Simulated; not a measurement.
# C4H9FOSi2 at 2 levels of theory: results, times and hardware

C4H9FOSi2 (SMILES FC=C[SiH]1CC[SiH2]O1) has 17 atoms, and is taken here as neutral and with spin multiplicity 3, which need not be its ground state. A run at the PBE0/def2-SVPD level (246 basis functions) needed 20 s, on 2 threads of an Intel Xeon at 2.7 GHz.

Neighbour distances include: Si–O 1.69 Å, Si–C 1.86 to 1.91 Å, C–F 1.34 Å, C–C 1.33 to 1.56 Å. Single point, run with an electronic-structure code. Settings: def2-SVPD (246 functions); unrestricted. PBE0 took 20 s on 2 threads of an Intel Xeon at 2.7 GHz. Result: energy −910.79403 hartree.

Another geometry was used too. Neighbour distances include: Si–O 1.64 Å, Si–C 1.87 to 1.91 Å, C–F 1.35 Å, C–C 1.32 to 1.54 Å. Single point, run with an electronic-structure code. Settings: def2-SVP (165 functions); unrestricted; no search from other starts. r²SCAN-D4 took 8.7 s on 2 threads of an Intel Xeon at 2.7 GHz. Result: energy −911.14228 hartree.

The PBE0/def2-SVPD run was launched with `dft run input.yaml --threads 2 --pin off --max-ram 5220MiB --events-out events.jsonl --progress --plain --runs-dir runs`.

Each time is the wall time of a single run on a host shared with other jobs, which makes it rough. The program was a development build of December 2026, and later builds may differ in speed. Unless noted, its times include a search for a lower state from other starts. The results hold for the settings shown, and need not be converged.
